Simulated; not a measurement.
C2H2KS: results and run times by method

C2H2KS has 6 atoms, and is taken here with a charge of +1 and with spin multiplicity 1. A run at the r²SCAN-D4/def2-SVP level (80 basis functions) finished in 1.6 s, on 2 threads of an Arm Neoverse V2. Every run below took under ten seconds.

Neighbour distances: K–S 3.78 Å, C–S 1.57 Å, C–C 1.29 Å, C–H 1.08 Å. Single points, run with an electronic-structure code. Hardware for each run: 2 threads of an Arm Neoverse V2.

Method     Basis                    Energy (hartree)  Wall time  Notes
r²SCAN-D4  def2-SVP (80 functions)  −1074.95256       1.6 s      no search from other starts
HF         STO-3G (34 functions)    −1062.07463       0.12 s

No cost ratio is given, since the runs differ in settings.

The r²SCAN-D4/def2-SVP run was launched with:
    dft run input.yaml --threads 2 --pin off --max-ram 4350MiB --events-out events.jsonl --progress --plain --runs-dir runs

Each time is the wall time of a single run on a host shared with other jobs, which makes it rough. The program was a development build of December 2026, and later builds may differ in speed. Unless noted, its times include a search for a lower state from other starts. Results belong to these settings; their convergence is not shown here.
